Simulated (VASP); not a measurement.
# MnS at 3 levels of theory: results, times and hardware

The system is a crystal of composition MnS. A run at the r²SCAN level (4 atoms, 5×5×4 k mesh) finished in 2.8 min in VASP, with 1 MPI rank on an Intel Xeon 6975P-C (Granite Rapids). Every run below took under five minutes.

Cell: 4 atoms, space group P4_2/mmc, edges of 4.306, 4.306 and 5.361 Å, angles of 90°, 24.84 Å³ per atom. Single points with forces, stress and populations, run with VASP 6.6.1. Settings: plane waves to 520 eV with PAW (Mn_pv, S); spin-polarised.

| Method | k mesh | Gap (eV) | Pressure (GPa) | Net moment (μB) | Wall time | Hardware | Notes |
| --- | --- | --- | --- | --- | --- | --- | --- |
| PBE | 6×6×5 | none | −4.6 | 8.45 | 1.7 min | 1 MPI rank, Intel Xeon Platinum 8488C (Sapphire Rapids) |  |
| PBEsol+U | 5×5×4 | none | −3.0 | 8.91 | 63 s | 1 MPI rank, AMD EPYC 9R45 (Zen 5) | U = 3 eV on Mn |
| r²SCAN | 5×5×4 | none | −3.4 | 8.70 | 2.8 min | 1 MPI rank, Intel Xeon 6975P-C (Granite Rapids) |  |

No ratio to PBE is drawn for r²SCAN, since the runs differ in hardware and settings.

The r²SCAN run was launched with `mpirun -np 1 vasp_std > vasp.out`.

Times are wall-clock times, each measured once on a host shared with other jobs, which makes it rough. Results belong to these settings; their convergence is not shown here.
